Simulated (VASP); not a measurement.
# Timings for ThOI: PBE and r²SCAN

The system is a crystal of composition ThOI. A run at the r²SCAN level (6 atoms, 8×8×5 k mesh) took 24 min in VASP, with 1 MPI rank on an Intel Xeon.

Cell: 6 atoms, space group P4/nmm, edges of 4.316, 4.316 and 7.892 Å, angles of 90°, 24.50 Å³ per atom. Single point with forces and stress, computed with VASP 6.6.1. Settings: plane waves to 800 eV with PAW (I, O, Th); an 8×8×5 k mesh; no spin polarisation. r²SCAN took 24 min with 1 MPI rank on an Intel Xeon. Result: no gap, pressure −8.2 GPa, largest force 1.851 eV/Å.

The forces show that the atoms are well away from equilibrium. The time of r²SCAN includes a first step with PBE, which took 7.4 min.

Another cell: 6 atoms, space group P4/nmm, edges of 4.113, 4.113 and 9.438 Å, angles of 90°, 26.61 Å³ per atom. Single point with forces, stress and fields on a grid, run with VASP 6.6.1. Settings: plane waves to 600 eV with PAW (I, O, Th); a 6×6×3 k mesh; no spin polarisation. PBE took 2.6 min with 1 MPI rank on an AMD EPYC 9R14 (Zen 4). Result: no gap, pressure −10.4 GPa, largest force 7.341 eV/Å.

The forces show that the atoms are well away from equilibrium.

Each step of the r²SCAN run was launched with `mpirun -np 1 vasp_std > vasp.out`.

Each time is the wall time of a single run on a host shared with other jobs, which makes it rough. The results hold for the settings shown, and need not be converged.
